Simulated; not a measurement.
# The cost of calculations on InSi2H4OF

InSi2H4OF has 9 atoms, and is taken here as neutral and with spin multiplicity 1. A run at the r²SCAN-D4/def2-SVP level (110 basis functions) took 2.7 s, on 2 threads of an Arm Neoverse V2. Every run below took under ten seconds.

Neighbour distances include: In–Si 3.14 Å, In–O 2.21 Å, Si–Si 2.29 Å, Si–F 1.75 Å. Single points, computed with an electronic-structure code. Each run used 2 threads of an Arm Neoverse V2.
- r²SCAN-D4 (def2-SVP, 110 functions; no search from other starts; core potential): 2.7 s; energy −946.33940 hartree, HOMO–LUMO gap 4.36 eV
- HF (STO-3G, 59 functions): 0.56 s; energy −6428.31675 hartree

No cost ratio is given, since the runs differ in settings.

The r²SCAN-D4/def2-SVP run was launched with `dft run input.yaml --threads 2 --pin off --max-ram 4350MiB --events-out events.jsonl --progress --plain --runs-dir runs`.

Each time is the wall time of a single run on a host shared with other jobs, which makes it rough. The program was a development build of December 2026, and later builds may differ in speed. Unless noted, its times include a search for a lower state from other starts. Results belong to these settings; their convergence is not shown here.
